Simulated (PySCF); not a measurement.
# NdH2OF3: results and run times by method

NdH2OF3 has 7 atoms, and is taken here with a charge of +1 and with spin multiplicity 1. A run at the B3LYP level (96 basis functions) finished in 7.6 s in PySCF, on 2 threads of an Intel Xeon Platinum 8488C (Sapphire Rapids), building on an earlier run.

Neighbour distances: Nd–F 1.97 Å, Nd–O 2.37 Å, O–H 0.97 Å. Single points with forces, computed with PySCF 2.14.0. Settings: Nd lcecp-2-SVP with ECP48, F def2-SVP, O def2-SVP, H def2-SVP (96 functions); density fitting; 2 f electrons in the core, outside the multiplicity; started from an earlier run. Each one ran with 2 threads of an Intel Xeon Platinum 8488C (Sapphire Rapids).
- revPBE: 10 s; energy −415.56256 hartree, HOMO–LUMO gap 6.75 eV
- B3LYP: 7.6 s; energy −415.64528 hartree, HOMO–LUMO gap 8.87 eV

No ratio is drawn from the two times, because of a start from an earlier run.

The B3LYP run was launched with `OMP_NUM_THREADS=2 python run.py`.

Times are wall-clock times, each measured once on a shared host, where other jobs can slow it. Results belong to these settings; their convergence is not shown here.
